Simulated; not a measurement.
# The cost of calculations on BeAg2HgS3

The system is a periodic cell of composition BeAg2HgS3. A run at the r²SCAN level (7 atoms, 8×6×4 k mesh) needed 3.0 min, on 1 thread of an Intel Xeon Platinum 8259CL (Cascade Lake).

Cell: 7 atoms, space group P1, edges of 4.006, 5.221 and 7.888 Å, angles of 94.6°, 97.4° and 98.5°, 23.01 Å³ per atom. Single points with forces and stress, computed with an electronic-structure code. Settings: no spin polarisation. Hardware for each run: 1 thread of an Intel Xeon Platinum 8259CL (Cascade Lake).

| Method | Basis | k mesh | Gap (eV) | Pressure (GPa) | Largest force (eV/Å) | Wall time |
| --- | --- | --- | --- | --- | --- | --- |
| PBE | PAW, 420 eV | 4×4×2 | 1.00 | 0.0 | 0.030 | 19 s |
| r²SCAN | PAW, 500 eV | 8×6×4 | 1.24 | −1.2 | 0.155 | 3.0 min |

No cost ratio is given, since the runs differ in settings.

The r²SCAN run was launched with `dft run input.yaml --threads 1 --pin off --max-ram 2560MiB --backend cpu --events-out ev --progress --plain --runs-dir out`.

Times are wall-clock times, each measured once on a host shared with other jobs, which makes it rough. The times of the program are those of a development build of December 2026. Gaps are read on the k mesh, which can miss the band edges. Results belong to these settings; their convergence is not shown here.
